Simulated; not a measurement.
# C4H5AlN2: results and run times by method

C4H5AlN2 (SMILES [CH3][Al]([C]#N)[CH2]C#N) has 12 atoms, and is taken here as neutral and with spin multiplicity 1. A run at the CCSD(T)/def2-SVP level (127 basis functions) finished in 20 s, on 2 threads of an Intel Xeon Platinum 8375C (Ice Lake). Every run below took under a minute.

Neighbour distances: Al–C 1.93 to 1.98 Å, C–N 1.17 Å, C–C 1.44 Å, C–H 1.10 to 1.11 Å. Single points, computed with an electronic-structure code. Each one ran with 2 threads of an Intel Xeon Platinum 8375C (Ice Lake).

| Method | Basis | Energy (hartree) | Correlation energy (hartree) | HOMO–LUMO gap (eV) | Dipole (D) | Wall time | Notes |
| --- | --- | --- | --- | --- | --- | --- | --- |
| PBE0 | def2-SVPD (184 functions) | −506.67196 | – | 6.32 | 0.69 | 7.2 s | also forces |
| MP2 | def2-TZVPP (298 functions) | −506.41614 | −1.08745 | – | – | 11 s | 11 frozen orbitals |
| CCSD(T) | def2-SVP (127 functions) | −505.91049 | −0.97069 | – | – | 20 s | 11 frozen orbitals |

No ratio to PBE0/def2-SVPD is drawn for MP2/def2-TZVPP or CCSD(T)/def2-SVP, since the runs differ in settings.

Another geometry was used too. Neighbour distances: Al–C 1.97 to 2.02 Å, C–N 1.15 Å, C–C 1.43 Å, C–H 1.10 Å. Single point, run with an electronic-structure code. Settings: def2-SVP (127 functions); no search from other starts. r²SCAN-D4 took 2.2 s on 2 threads of an Intel Xeon Platinum 8375C (Ice Lake). Result: energy −506.90117 hartree, HOMO–LUMO gap 4.69 eV.

The CCSD(T)/def2-SVP run was launched with `dft run input.yaml --threads 2 --pin off --max-ram 5220MiB --events-out events.jsonl --progress --plain --runs-dir runs`.

Each time is the wall time of a single run on a shared host, where other jobs can slow it. The times of the program are those of a development build of December 2026. Unless noted, its times include a search for a lower state from other starts. The results hold for the settings shown, and need not be converged.
